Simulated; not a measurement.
C2H2F3Ga: results and run times by method

C2H2F3Ga has 8 atoms, and is taken here as neutral and with spin multiplicity 1. A run at the r²SCAN-D4/def2-SVP level (112 basis functions) needed 2.7 s, on 2 threads of an Intel Xeon Platinum 8259CL (Cascade Lake). Every run below took under ten seconds.

Neighbour distances include: Ga–F 1.75 to 1.76 Å, Ga–C 1.93 Å, C–C 1.20 Å, F–H 0.95 Å. No bond of normal length joins C2HF2Ga and HF, which come within 2.29 Å. Single points, computed with an electronic-structure code. Hardware for each run: 2 threads of an Intel Xeon Platinum 8259CL (Cascade Lake).

Method     Basis                     Energy (hartree)  HOMO–LUMO gap (eV)  Wall time  Notes
r²SCAN-D4  def2-SVP (112 functions)  −2301.10391       6.10                2.7 s      no search from other starts
HF         STO-3G (45 functions)     −2270.88385       –                   0.61 s

No cost ratio is given, since the runs differ in settings.

The r²SCAN-D4/def2-SVP run was launched with:
    dft run input.yaml --threads 2 --pin off --max-ram 4350MiB --events-out events.jsonl --progress --plain --runs-dir runs

Times are wall-clock times, each measured once on a host shared with other jobs, which makes it rough. The times of the program are those of a development build of December 2026. Unless noted, its times include a search for a lower state from other starts. The results hold for the settings shown, and need not be converged.
